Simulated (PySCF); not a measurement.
# C3H7O2 at 2 levels of theory: results, times and hardware

C3H7O2 (SMILES CCOC[O-]) has 12 atoms, and is taken here with a charge of −1 and with spin multiplicity 1. An NMR calculation at the PBE0/pcSseg-1 level (120 basis functions) finished in 8.7 s in PySCF, on 1 thread of an Intel Xeon Platinum 8259CL (Cascade Lake). Every run below took under a minute.

Neighbour distances: C–O 1.28 to 1.54 Å, C–C 1.53 Å, C–H 1.10 to 1.14 Å. NMR calculation, computed with PySCF 2.14.0 (with in-house routines). Settings: pcSseg-1 (120 functions); density fitting. PBE0 took 8.7 s on 1 thread of an Intel Xeon Platinum 8259CL (Cascade Lake). Result: mean C shielding 126.8 ppm, mean H shielding 28.00 ppm, HOMO–LUMO gap 5.40 eV.

The geometry is the same as above. Single point, run with PySCF 2.14.0 (with in-house routines). Settings: ma-def2-TZVP (217 functions); density fitting; continuum solvent, dichloromethane. ωB97X-D3(BJ) took 11 s on 1 thread of an Intel Xeon Platinum 8259CL (Cascade Lake). Result: energy −269.26325 hartree, HOMO–LUMO gap 9.09 eV.

Each time is the wall time of a single run on a host shared with other jobs, which makes it rough. Results belong to these settings; their convergence is not shown here.
